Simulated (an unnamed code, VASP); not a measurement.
# What HSE06 cost for Al11Ge6As11

The system is an interface cell of composition Al11Ge6As11. A run at the HSE06 level (28 atoms, 4×3×1 k mesh) took 34 s in the unnamed code, on one NVIDIA GB300 GPU and 8 threads of an Arm Neoverse V2.

Cell: 28 atoms, edges of 4.012, 5.674 and 28.138 Å, angles of 90°. Single points with forces, populations and analysis of states, computed with the unnamed code. Settings: a 4×3×1 k mesh; no spin polarisation. Each one ran with one NVIDIA GB300 GPU and 8 threads of an Arm Neoverse V2.
- r²SCAN (plane waves to 500 eV with PAW): 4.0 s; gap 0.97 eV, largest force 0.039 eV/Å
- HSE06 (plane waves to 420 eV with PAW): 34 s; gap 1.25 eV, largest force 0.050 eV/Å

No ratio is drawn from the two times, since the runs differ in settings.

The cell is the same as above. Single points with forces and stress, computed with VASP 6.6.1. Settings: no spin polarisation.
- PBEsol (plane waves to 410 eV with PAW (Al, As, Ge_d); 6×4×1 mesh): gap 0.59 eV, largest force 0.023 eV/Å
- r²SCAN (plane waves to 450 eV with PAW (Al, As, Ge_d); 4×3×1 mesh; also fields on a grid): gap 0.96 eV, largest force 0.037 eV/Å

The HSE06 run was launched with `dft run in.yaml --threads 8 --pin off --max-ram 118750MiB --runs-dir r --events-out ev --progress --plain --backend cuda --devices 0,`.

Times are wall-clock times, each measured once on a host shared with other jobs, which makes it rough. Other jobs may have used the GPU too. The unnamed code was a development build of December 2026, and later builds may differ in speed. Gaps lie between the cell's highest filled and lowest empty level on the k mesh. The results hold for the settings shown, and need not be converged.
